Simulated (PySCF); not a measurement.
# C7H10 at 3 levels of theory: results, times and hardware

C7H10 (SMILES CC1C2CC3C1C23) has 17 atoms, and is taken here as neutral and with spin multiplicity 1. An NMR calculation at the HSE06/IGLO-II level (214 basis functions) took 63 s in PySCF, on 1 thread of an Intel Xeon Platinum 8259CL (Cascade Lake). Every run below took under five minutes.

Neighbour distances: C–C 1.50 to 1.55 Å, C–H 1.07 to 1.09 Å. NMR calculations with field gradients, run with PySCF 2.14.0 (with in-house routines). Settings: density fitting.
- KT2 (Sadlej pVTZ, 258 functions): 1.9 min on 1 thread of an Intel Xeon Platinum 8259CL (Cascade Lake); mean C shielding 166.1 ppm, mean H shielding 29.71 ppm, HOMO–LUMO gap 5.59 eV
- HSE06 (IGLO-II, 214 functions): 63 s on 1 thread of an Intel Xeon Platinum 8259CL (Cascade Lake); mean C shielding 154.8 ppm, mean H shielding 30.23 ppm, HOMO–LUMO gap 8.01 eV
- PBE0 (pcSseg-1, 169 functions): 19 s on 1 thread of an Arm Neoverse V1; mean C shielding 153.8 ppm, mean H shielding 29.84 ppm, HOMO–LUMO gap 8.86 eV

No ratio to KT2 is drawn for HSE06/IGLO-II or PBE0/pcSseg-1, since the runs differ in hardware or settings.

Times are wall-clock times, each measured once on a host shared with other jobs, which makes it rough. The results hold for the settings shown, and need not be converged.
